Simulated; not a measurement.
# The cost of calculations on LaGa63O95

The system is a supercell of composition LaGa63O95. A run at the HSE06 level (159 atoms, 1×1×1 k mesh) needed 39 s, on one NVIDIA H100 GPU and 4 threads of an AMD EPYC 7R13 (Zen 3).

Cell: 159 atoms, edges of 12.456, 12.333 and 11.754 Å, angles of 90°, 103.7° and 90°, 11.03 Å³ per atom. Single points with forces, run with an electronic-structure code. Settings: no spin polarisation. Each run used one NVIDIA H100 GPU and 4 threads of an AMD EPYC 7R13 (Zen 3).
- PBE (plane waves to 420 eV with PAW (an earlier set); 1×1×1 shifted mesh): 4.7 s; gap 2.09 eV, largest force 0.275 eV/Å
- r²SCAN (plane waves to 500 eV with PAW (an earlier set); 1×1×1 mesh): 4.5 s; gap 2.03 eV, largest force 0.342 eV/Å
- HSE06 (plane waves to 420 eV with PAW (an earlier set); 1×1×1 mesh): 39 s; gap 2.72 eV, largest force 0.366 eV/Å

No ratio to PBE is drawn for r²SCAN or HSE06, since the runs differ in settings.

Each time is the wall time of a single run on a host shared with other jobs, which makes it rough. Other jobs may have used the GPU too. The times of the program are those of a development build of December 2026. Gaps lie between the cell's highest filled and lowest empty level on the k mesh. The results hold for the settings shown, and need not be converged.
